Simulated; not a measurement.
# Timings for CH6GaNS: PBE, CCSD(T) and more

CH6GaNS has 10 atoms, and is taken here as neutral and with spin multiplicity 1. A run at the CCSD(T)/def2-TZVPP level (236 basis functions) took 2.4 min, on 4 threads of an Arm Neoverse V1. Every run below took under five minutes.

Neighbour distances include: Ga–S 2.20 Å, Ga–N 1.81 Å, C–N 1.44 Å, Ga–H 1.55 Å. The geometry need not be a minimum. Single points, run with an electronic-structure code. Hardware for each run: 4 threads of an Arm Neoverse V1.

| Method | Basis | Energy (hartree) | Correlation energy (hartree) | HOMO–LUMO gap (eV) | Wall time | Notes |
| --- | --- | --- | --- | --- | --- | --- |
| BLYP-D4 | def2-TZVPP (236 functions) | −2419.64778 | – | – | 2.0 s |  |
| PBE-D4 | def2-TZVPP (236 functions) | −2419.02754 | – | – | 2.0 s |  |
| B97M-V | def2-TZVPP (236 functions) | −2419.13264 | – | – | 9.5 s |  |
| r²SCAN-D4 | def2-TZVPP (236 functions) | −2419.51891 | – | – | 4.5 s |  |
| HF | STO-3G (43 functions) | −2388.74826 | – | – | 0.20 s |  |
| B3LYP-D4 | def2-TZVPP (236 functions) | −2419.69786 | – | – | 2.9 s |  |
| PBE0-D4 | def2-TZVPP (236 functions) | −2419.11056 | – | 6.31 | 3.3 s |  |
| ωB97M-V | def2-TZVPP (236 functions) | −2419.43264 | – | – | 9.0 s |  |
| B2PLYP | def2-TZVPP (236 functions) | −2419.03572 | – | – | 5.5 s | 16 frozen orbitals |
| MP2 | def2-QZVPP (453 functions) | −2417.83343 | −1.08915 | – | 24 s | 16 frozen orbitals |
| RPA@PBE | def2-TZVPP (236 functions) | −2417.92891 | −1.30684 | – | 5.5 s | 16 frozen orbitals |
| CCSD(T) | def2-TZVPP (236 functions) | −2417.55726 | −0.86944 | – | 2.4 min | 16 frozen orbitals |

On like hardware and at like settings, B2PLYP/def2-TZVPP took about 2.8 times as long as PBE-D4/def2-TZVPP, RPA@PBE/def2-TZVPP about 2.8 times and CCSD(T)/def2-TZVPP about 72 times. No ratio to PBE-D4/def2-TZVPP is drawn for MP2/def2-QZVPP, since the runs differ in settings.

The CCSD(T)/def2-TZVPP run was launched with `dft run in.yaml --threads 4 --pin off --events-out ev --progress --plain --max-ram 9574MiB`.

Times are wall-clock times, each measured once on a host shared with other jobs, which makes it rough. The program was a development build of December 2026, and later builds may differ in speed. Unless noted, its times include a search for a lower state from other starts. The results hold for the settings shown, and need not be converged.
